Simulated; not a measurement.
# MgAl47N48 at 3 levels of theory: results, times and hardware

The system is a supercell of composition MgAl47N48 with a charge of −1 per cell. A run at the HSE06 level (96 atoms, 1×1×1 shifted k mesh) needed 52 s, on one NVIDIA H100 GPU and 4 threads of an AMD EPYC 7R13 (Zen 3), building on an earlier run.

Cell: 96 atoms, edges of 10.842, 10.842 and 10.035 Å, angles of 90°, 90° and 120°, 10.64 Å³ per atom. Single points with forces, run with an electronic-structure code. Settings: no spin polarisation. Each one ran with one NVIDIA H100 GPU and 4 threads of an AMD EPYC 7R13 (Zen 3).

| Method | Basis | k mesh | Gap (eV) | Largest force (eV/Å) | Wall time | Notes |
| --- | --- | --- | --- | --- | --- | --- |
| PBE | PAW (an earlier set), 420 eV | 2×2×2 shifted | 4.59 | 0.022 | 22 s | started from an earlier run; also populations and analysis of states |
| r²SCAN | PAW (an earlier set), 500 eV | 1×1×1 shifted | 5.66 | 0.087 | 21 s |  |
| HSE06 | PAW (an earlier set), 420 eV | 1×1×1 shifted | 6.44 | 0.088 | 52 s | started from an earlier run; also populations and analysis of states |

No ratio to PBE is drawn for r²SCAN or HSE06, since the runs differ in settings.

Times are wall-clock times, each measured once on a shared host, where other jobs can slow it. Other jobs may have used the GPU too. The times of the program are those of a development build of December 2026. Gaps lie between the cell's highest filled and lowest empty level on the k mesh. Results belong to these settings; their convergence is not shown here.
